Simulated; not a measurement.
# AlAsN2H6 at 11 levels of theory: results, times and hardware

AlAsN2H6 has 10 atoms, and is taken here as neutral and with spin multiplicity 1. A run at the CCSD(T)/def2-TZVPP level (236 basis functions) took 83 s, on 8 threads of an Intel Xeon at 2.5 GHz. Every run below took under five minutes.

Neighbour distances: Al–As 2.43 Å, Al–N 1.77 Å, As–H 1.52 Å, N–H 1.01 Å. The geometry need not be a minimum. Single points, computed with an electronic-structure code. Each one ran with 8 threads of an Intel Xeon at 2.5 GHz.

| Method | Basis | Energy (hartree) | Correlation energy (hartree) | HOMO–LUMO gap (eV) | Wall time | Notes |
| --- | --- | --- | --- | --- | --- | --- |
| BLYP-D4 | def2-TZVPP (236 functions) | −2591.59736 | – | – | 2.4 s |  |
| PBE-D4 | def2-TZVPP (236 functions) | −2590.96667 | – | – | 2.7 s |  |
| B97M-V | def2-TZVPP (236 functions) | −2591.08264 | – | – | 6.5 s |  |
| r²SCAN-D4 | def2-TZVPP (236 functions) | −2591.47919 | – | – | 3.8 s |  |
| B3LYP-D4 | def2-TZVPP (236 functions) | −2591.65752 | – | – | 3.5 s |  |
| PBE0-D4 | def2-TZVPP (236 functions) | −2591.06307 | – | 7.06 | 3.9 s |  |
| ωB97M-V | def2-TZVPP (236 functions) | −2591.38093 | – | – | 7.0 s |  |
| PBE-QIDH | def2-TZVPP (236 functions) | −2590.63367 | – | – | 7.0 s | 16 frozen orbitals |
| MP2 | def2-QZVPP (453 functions) | −2589.83016 | −1.10514 | – | 22 s | 16 frozen orbitals |
| RPA@PBE | def2-TZVPP (236 functions) | −2589.87173 | −1.25937 | – | 7.0 s | 16 frozen orbitals |
| CCSD(T) | def2-TZVPP (236 functions) | −2589.51205 | −0.84558 | – | 83 s | 16 frozen orbitals |

On like hardware and at like settings, PBE-QIDH/def2-TZVPP took about 2.6 times as long as PBE-D4/def2-TZVPP, RPA@PBE/def2-TZVPP about 2.6 times and CCSD(T)/def2-TZVPP about 30 times. No ratio to PBE-D4/def2-TZVPP is drawn for MP2/def2-QZVPP, since the runs differ in settings.

The CCSD(T)/def2-TZVPP run was launched with `dft run in.yaml --threads 8 --pin off --events-out ev --progress --plain --max-ram 19148MiB`.

Times are wall-clock times, each measured once on a host shared with other jobs, which makes it rough. The program was a development build of December 2026, and later builds may differ in speed. Unless noted, its times include a search for a lower state from other starts. Results belong to these settings; their convergence is not shown here.
